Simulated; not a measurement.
# InHBrCl3 at 11 levels of theory: results, times and hardware

InHBrCl3 has 6 atoms, and is taken here as neutral and with spin multiplicity 1. A run at the CCSD(T)/def2-TZVPP level (238 basis functions) finished in 3.0 min, on 8 threads of an Arm Neoverse V1. Every run below took under five minutes.

Neighbour distances: In–Br 2.47 Å, In–Cl 2.30 to 2.83 Å, Cl–H 1.29 Å. The geometry need not be a minimum. Single points, run with an electronic-structure code. Settings: core potential. Hardware for each run: 8 threads of an Arm Neoverse V1.

| Method | Basis | Energy (hartree) | Correlation energy (hartree) | HOMO–LUMO gap (eV) | Wall time | Notes |
| --- | --- | --- | --- | --- | --- | --- |
| BLYP-D4 | def2-TZVPP (238 functions) | −4145.69006 | – | – | 1.9 s |  |
| PBE-D4 | def2-TZVPP (238 functions) | −4144.76445 | – | – | 1.7 s |  |
| B97M-V | def2-TZVPP (238 functions) | −4144.89410 | – | – | 7.5 s |  |
| r²SCAN-D4 | def2-TZVPP (238 functions) | −4145.67971 | – | – | 3.9 s |  |
| B3LYP-D4 | def2-TZVPP (238 functions) | −4145.85812 | – | – | 2.9 s |  |
| PBE0-D4 | def2-TZVPP (238 functions) | −4144.96534 | – | 6.30 | 3.4 s |  |
| ωB97M-V | def2-TZVPP (238 functions) | −4145.44882 | – | – | 8.5 s |  |
| PBE-QIDH | def2-TZVPP (238 functions) | −4144.19966 | – | – | 5.5 s | 28 frozen orbitals |
| MP2 | def2-QZVPP (411 functions) | −4142.71792 | −1.69535 | – | 16 s | 28 frozen orbitals |
| RPA@PBE | def2-TZVPP (238 functions) | −4142.59082 | −1.73378 | – | 4.6 s | 28 frozen orbitals |
| CCSD(T) | def2-TZVPP (238 functions) | −4142.14917 | −1.21578 | – | 3.0 min | 28 frozen orbitals |

With matching settings and hardware, PBE-QIDH/def2-TZVPP took about 0.73 times as long as B97M-V/def2-TZVPP, RPA@PBE/def2-TZVPP about 0.61 times and CCSD(T)/def2-TZVPP about 24 times. A ratio under one can come from fewer iterations or a quieter host. No ratio to B97M-V/def2-TZVPP is drawn for MP2/def2-QZVPP, since the runs differ in settings.

The CCSD(T)/def2-TZVPP run was launched with `dft run in.yaml --threads 8 --pin off --events-out ev --progress --plain --max-ram 19148MiB`.

Times are wall-clock times, each measured once on a shared host, where other jobs can slow it. The program was a development build of December 2026, and later builds may differ in speed. Unless noted, its times include a search for a lower state from other starts. The results hold for the settings shown, and need not be converged.
